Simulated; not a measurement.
# C2H7GeIn: results and run times by method

C2H7GeIn has 11 atoms, and is taken here as neutral and with spin multiplicity 1. A run at the r²SCAN-D4/def2-SVP level (121 basis functions) took 5.7 s, on 2 threads of an Intel Xeon at 2.5 GHz (Skylake/Cascade Lake).

Neighbour distances include: Ge–C 2.03 Å, C–C 1.53 Å, In–H 2.15 Å, Ge–H 1.64 Å. No bond of normal length joins C2H6Ge and InH, which come within 2.44 Å. Single points, run with an electronic-structure code. Hardware for each run: 2 threads of an Intel Xeon at 2.5 GHz (Skylake/Cascade Lake).
- r²SCAN-D4 (def2-SVP, 121 functions; no search from other starts; core potential): 5.7 s; energy −2347.16322 hartree
- HF (STO-3G, 62 functions): 2.9 s; energy −7813.32291 hartree

No ratio is drawn from the two times, since the runs differ in settings.

The r²SCAN-D4/def2-SVP run was launched with `dft run input.yaml --threads 2 --pin off --max-ram 4350MiB --events-out events.jsonl --progress --plain --runs-dir runs`.

Times are wall-clock times, each measured once on a host shared with other jobs, which makes it rough. The times of the program are those of a development build of December 2026. Unless noted, its times include a search for a lower state from other starts. Results belong to these settings; their convergence is not shown here.
